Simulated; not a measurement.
# The cost of calculations on SrV4Bi6O20

The system is a periodic cell of composition SrV4Bi6O20. A run at the r²SCAN level (31 atoms, 4×4×3 k mesh) needed 11 min, on 1 thread of an Intel Xeon at 2.5 GHz (Skylake/Cascade Lake).

Cell: 31 atoms, space group P-1, edges of 7.139, 7.953 and 9.293 Å, angles of 106.4°, 94.3° and 112.2°, 14.79 Å³ per atom. Single points with forces, stress, populations, fields on a grid and field gradients, run with an electronic-structure code. Settings: a 4×4×3 k mesh; no spin polarisation. Each one ran with 1 thread of an Intel Xeon at 2.5 GHz (Skylake/Cascade Lake).

| Method | Basis | Gap (eV) | Pressure (GPa) | Largest force (eV/Å) | Wall time |
| --- | --- | --- | --- | --- | --- |
| PBE | PAW, 420 eV | 2.75 | 3.3 | 0.247 | 6.2 min |
| r²SCAN | PAW, 500 eV | 3.04 | −0.9 | 0.452 | 11 min |

No cost ratio is given, since the runs differ in settings.

The r²SCAN run was launched with `dft run input.yaml --threads 1 --pin off --max-ram 3072MiB --backend cpu --events-out ev --progress --plain --runs-dir out`.

Each time is the wall time of a single run on a host shared with other jobs, which makes it rough. The program was a development build of December 2026, and later builds may differ in speed. Gaps are read on the k mesh, which can miss the band edges. The results hold for the settings shown, and need not be converged.
